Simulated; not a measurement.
# What r²SCAN and CCSD(T) cost for CH9NSbSi

CH9NSbSi (SMILES C[SiH2][NH2+][SbH2]) has 13 atoms, and is taken here with a charge of +1 and with spin multiplicity 1. A run at the CCSD(T)/def2-SVP level (117 basis functions) took 15 s, on 2 threads of an Arm Neoverse V2. Every run below took under a minute.

Neighbour distances include: Sb–N 2.29 Å, Si–N 1.90 Å, Si–C 1.87 Å, Sb–H 1.74 Å. Single points, run with an electronic-structure code. Settings: core potential. Each one ran with 2 threads of an Arm Neoverse V2.
- PBE0 (def2-TZVPD, 254 functions; also forces): 9.6 s; energy −627.60950 hartree, HOMO–LUMO gap 6.06 eV
- MP2 (def2-TZVPP, 280 functions; 11 frozen orbitals): 7.2 s; energy −626.47444 hartree, correlation energy −0.87158 hartree
- CCSD(T) (def2-SVP, 117 functions; 11 frozen orbitals): 15 s; energy −626.00335 hartree, correlation energy −0.62445 hartree

No ratio to PBE0/def2-TZVPD is drawn for MP2/def2-TZVPP or CCSD(T)/def2-SVP, since the runs differ in settings.

Another geometry was used too. Neighbour distances include: Sb–N 2.23 Å, Si–N 1.87 Å, Si–C 1.88 Å, Sb–H 1.70 Å. Single point, run with an electronic-structure code. Settings: def2-SVP (117 functions); no search from other starts; core potential. r²SCAN-D4 took 2.1 s on 2 threads of an Arm Neoverse V2. Result: energy −627.63138 hartree.

The CCSD(T)/def2-SVP run was launched with `dft run input.yaml --threads 2 --pin off --max-ram 4350MiB --events-out events.jsonl --progress --plain --runs-dir runs`.

Each time is the wall time of a single run on a shared host, where other jobs can slow it. The program was a development build of December 2026, and later builds may differ in speed. Unless noted, its times include a search for a lower state from other starts. The results hold for the settings shown, and need not be converged.
